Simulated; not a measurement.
# Timings for CH5AlMgSn: HF and r²SCAN

CH5AlMgSn has 9 atoms, and is taken here as neutral and with spin multiplicity 1. A run at the r²SCAN-D4/def2-SVP level (101 basis functions) took 2.6 s, on 2 threads of an Arm Neoverse V1. Every run below took under ten seconds.

Neighbour distances include: Al–Sn 3.20 Å, Mg–Sn 2.61 Å, Sn–C 2.29 Å, Mg–Al 2.64 Å. Single points, computed with an electronic-structure code. Each one ran with 2 threads of an Arm Neoverse V1.
- r²SCAN-D4 (def2-SVP, 101 functions; no search from other starts; core potential): 2.6 s; energy −697.69691 hartree
- HF (STO-3G, 55 functions): 0.48 s; energy −6439.65273 hartree

No ratio is drawn from the two times, since the runs differ in settings.

The r²SCAN-D4/def2-SVP run was launched with `dft run input.yaml --threads 2 --pin off --max-ram 4350MiB --events-out events.jsonl --progress --plain --runs-dir runs`.

Times are wall-clock times, each measured once on a host shared with other jobs, which makes it rough. The program was a development build of December 2026, and later builds may differ in speed. Unless noted, its times include a search for a lower state from other starts. Results belong to these settings; their convergence is not shown here.
